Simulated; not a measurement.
Ni6GeSi8 at 3 levels of theory: results, times and hardware

The system is a supercell of composition Ni6GeSi8. A run at the r²SCAN level (15 atoms, 4×4×4 k mesh) took 46 s, on 4 threads of an Intel Xeon Platinum 8259CL (Cascade Lake).

Cell: 15 atoms, edges of 6.549, 7.599 and 6.160 Å, angles of 55.7°, 73.4° and 51°, 13.03 Å³ per atom. Single points with forces, computed with an electronic-structure code. Settings: a 4×4×4 k mesh; no spin polarisation. Each run used 4 threads of an Intel Xeon Platinum 8259CL (Cascade Lake).

Method  Basis                         Gap (eV)  Largest force (eV/Å)  Wall time
LDA     PAW (an earlier set), 420 eV  none      0.332                 18 s
PBEsol  PAW (an earlier set), 420 eV  none      0.166                 14 s
r²SCAN  PAW (an earlier set), 500 eV  none      0.199                 46 s

No ratio to LDA is drawn for r²SCAN, since the runs differ in settings.

The r²SCAN run was launched with:
    dft run input.yaml --threads 4 --pin off --max-ram 9420MiB --backend cpu --events-out ev --progress --plain --runs-dir out

Times are wall-clock times, each measured once on a shared host, where other jobs can slow it. The program was a development build of December 2026, and later builds may differ in speed. Results belong to these settings; their convergence is not shown here.
